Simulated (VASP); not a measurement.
# The cost of calculations on TaNiN

The system is a crystal of composition TaNiN. A run at the r²SCAN+U+SOC level (6 atoms, 6×6×3 k mesh) finished in 41 min in VASP, with 1 MPI rank on an Intel Xeon Platinum 8481C (Sapphire Rapids).

Starting cell: 6 atoms, space group P4/nmm, edges of 2.942, 2.942 and 7.448 Å, angles of 90°, 10.74 Å³ per atom. Relaxation of cell and atoms, run with VASP 6.6.1. Settings: plane waves to 600 eV with PAW (N, Ni, Ta_pv); a 6×6×3 k mesh; no spin polarisation. PBE took 4.4 min with 1 MPI rank on an Intel Xeon 6975P-C (Granite Rapids). Result: relaxed volume 10.91 Å³/atom, no gap.

Another cell: 6 atoms, space group P4/nmm, edges of 2.989, 2.989 and 7.566 Å, angles of 90°, 11.26 Å³ per atom. Single point with forces, stress, populations and fields on a grid, computed with VASP 6.6.1. Settings: plane waves to 520 eV with PAW (N, Ni, Ta_pv); a 6×6×3 k mesh; noncollinear spin. r²SCAN+U+SOC (U = 6.03 eV on Ni) took 41 min with 1 MPI rank on an Intel Xeon Platinum 8481C (Sapphire Rapids). Result: pressure −6.1 GPa, largest force 2.632 eV/Å.

The forces show that the atoms are well away from equilibrium. The time of r²SCAN+U+SOC includes a first step with PBE, which took 11 min.

Each step of the r²SCAN+U+SOC run was launched with `mpirun -np 1 vasp_ncl > vasp.out`.

Times are wall-clock times, each measured once on a shared host, where other jobs can slow it. Some runs may not have reached the lowest state. Results belong to these settings; their convergence is not shown here.
